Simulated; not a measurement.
# C6H20O2Si3: results and run times by method

C6H20O2Si3 has 31 atoms, and is taken here with a charge of +1 and with spin multiplicity 2. A run at the PBE0-D4/def2-SVP level (266 basis functions) took 34 s, on 4 threads of an Arm Neoverse V1.

Neighbour distances: Si–O 1.65 to 1.68 Å, Si–C 1.86 to 1.88 Å, Si–H 1.49 to 1.50 Å, C–H 1.10 Å. Single points, run with an electronic-structure code. Settings: def2-SVP (266 functions); unrestricted; no search from other starts. Hardware for each run: 4 threads of an Arm Neoverse V1.
- PBE-D4 (started from an earlier run): 16 s; energy −1258.03682 hartree
- HF (started from an earlier run): 24 s; energy −1254.73540 hartree
- PBE0-D4: 34 s; energy −1258.16224 hartree

No ratio to PBE-D4 is drawn for PBE0-D4, since the runs differ in settings.

The PBE0-D4 run was launched with `dft run in.yaml --threads 4 --pin off --events-out ev --progress --plain --max-ram 6963MiB`.

Times are wall-clock times, each measured once on a host shared with other jobs, which makes it rough. The times of the program are those of a development build of December 2026. Results belong to these settings; their convergence is not shown here.
